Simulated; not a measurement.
# What HF and r²SCAN cost for GaSnHOCl2

GaSnHOCl2 has 6 atoms, and is taken here as neutral and with spin multiplicity 1. A run at the r²SCAN-D4/def2-SVP level (113 basis functions) needed 1.3 s, on 2 threads of an Intel Xeon 6975P-C (Granite Rapids). Every run below took under ten seconds.

Neighbour distances include: Ga–Sn 3.20 Å, Sn–Cl 2.36 Å, Sn–O 2.16 Å, Ga–Cl 2.16 Å. Single points, computed with an electronic-structure code. Each one ran with 2 threads of an Intel Xeon 6975P-C (Granite Rapids).

| Method | Basis | Energy (hartree) | HOMO–LUMO gap (eV) | Wall time | Notes |
| --- | --- | --- | --- | --- | --- |
| r²SCAN-D4 | def2-SVP (113 functions) | −3134.91621 | 2.00 | 1.3 s | no search from other starts; core potential |
| HF | STO-3G (69 functions) | −8847.86218 | – | 3.9 s |  |

No ratio is drawn from the two times, since the runs differ in settings.

The r²SCAN-D4/def2-SVP run was launched with `dft run input.yaml --threads 2 --pin off --max-ram 4350MiB --events-out events.jsonl --progress --plain --runs-dir runs`.

Each time is the wall time of a single run on a shared host, where other jobs can slow it. The program was a development build of December 2026, and later builds may differ in speed. Unless noted, its times include a search for a lower state from other starts. The results hold for the settings shown, and need not be converged.
